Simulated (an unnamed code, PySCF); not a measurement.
# How long does CCSD(T) take for C5H6O3Si?

C5H6O3Si (SMILES O=C1C=C(O[SiH3])C(=O)C1) has 15 atoms, and is taken here as neutral and with spin multiplicity 1. A run at the CCSD(T)/def2-SVP level (160 basis functions) took 63 s in the unnamed code, on 4 threads of an Arm Neoverse V2.

Neighbour distances include: Si–O 1.72 Å, C–O 1.21 to 1.32 Å, C–C 1.36 to 1.54 Å, Si–H 1.48 to 1.49 Å. Single points, run with the unnamed code. Each run used 4 threads of an Arm Neoverse V2.
- MP2 (def2-TZVPP, 374 functions; 13 frozen orbitals): 14 s; energy −708.13753 hartree, correlation energy −1.58086 hartree
- CCSD(T) (def2-SVP, 160 functions; 13 frozen orbitals): 63 s; energy −707.33480 hartree, correlation energy −1.37445 hartree

No cost ratio is given, since the runs differ in settings.

Another geometry was used too. Neighbour distances include: Si–O 1.67 Å, C–O 1.21 to 1.30 Å, C–C 1.35 to 1.53 Å, Si–H 1.46 Å. TDDFT calculation with polarisability and fields on a grid, computed with PySCF 2.14.0 (with in-house routines). Settings: def2-SVPD (241 functions); density fitting; PBE0 (6 singlets and 2 triplets). Result: lowest singlet excitation 3.26 eV, HOMO–LUMO gap 4.91 eV.

Neighbour distances include: Si–O 1.67 Å, C–O 1.21 to 1.30 Å, C–C 1.35 to 1.53 Å, Si–H 1.46 Å. Single point, computed with the unnamed code. Settings: def2-SVP (160 functions); no search from other starts. r²SCAN-D4 took 2.5 s on 4 threads of an Arm Neoverse V2. Result: energy −708.66682 hartree.

The CCSD(T)/def2-SVP run was launched with `dft run input.yaml --threads 4 --pin off --max-ram 7830MiB --events-out events.jsonl --progress --plain --runs-dir runs`.

Each time is the wall time of a single run on a shared host, where other jobs can slow it. The unnamed code was a development build of December 2026, and later builds may differ in speed. Unless noted, its times include a search for a lower state from other starts. The results hold for the settings shown, and need not be converged.
